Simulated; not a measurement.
# How long does r²SCAN take for C4H4O?

C4H4O has 9 atoms, and is taken here as neutral and with spin multiplicity 1. A run at the r²SCAN-D4/def2-SVP level (90 basis functions) took 4.8 s, on 1 thread of an AMD EPYC (Zen 3). Every run below took under ten seconds.

Neighbour distances: C–C 1.27 to 1.56 Å, O–H 0.96 Å, C–H 1.09 Å. No bond of normal length joins C4H2 and H2O, which come within 2.10 Å. Single points, run with an electronic-structure code. Hardware for each run: 1 thread of an AMD EPYC (Zen 3).
- r²SCAN-D4 (def2-SVP, 90 functions; no search from other starts): 4.8 s; energy −229.44300 hartree
- HF (STO-3G, 29 functions): 0.76 s; energy −225.39707 hartree

No ratio is drawn from the two times, since the runs differ in settings.

The r²SCAN-D4/def2-SVP run was launched with `dft run input.yaml --threads 1 --pin off --max-ram 2610MiB --events-out events.jsonl --progress --plain --runs-dir runs`.

Each time is the wall time of a single run on a shared host, where other jobs can slow it. The times of the program are those of a development build of December 2026. Unless noted, its times include a search for a lower state from other starts. Results belong to these settings; their convergence is not shown here.
